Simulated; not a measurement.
# The cost of calculations on CH5GeSi

CH5GeSi (SMILES [SiH2][CH]=[GeH2]) has 8 atoms, and is taken here as neutral and with spin multiplicity 2. A run at the r²SCAN-D4/def2-SVP level (89 basis functions) finished in 2.8 s, on 2 threads of an Arm Neoverse V1. Every run below took under ten seconds.

Neighbour distances include: Ge–C 1.95 Å, Si–C 1.78 Å, Ge–H 1.56 Å, Si–H 1.46 Å. Single points, run with an electronic-structure code. Settings: unrestricted. Each one ran with 2 threads of an Arm Neoverse V1.
- r²SCAN-D4 (def2-SVP, 89 functions; no search from other starts): 2.8 s; energy −2407.06184 hartree
- HF (STO-3G, 37 functions): 0.44 s; energy −2377.54478 hartree

No ratio is drawn from the two times, since the runs differ in settings. ⟨S²⟩ of the unrestricted determinant reaches 1.35, against 0.75 for a pure spin state.

The r²SCAN-D4/def2-SVP run was launched with `dft run input.yaml --threads 2 --pin off --max-ram 4350MiB --events-out events.jsonl --progress --plain --runs-dir runs`.

Times are wall-clock times, each measured once on a shared host, where other jobs can slow it. The times of the program are those of a development build of December 2026. Unless noted, its times include a search for a lower state from other starts. Results belong to these settings; their convergence is not shown here.
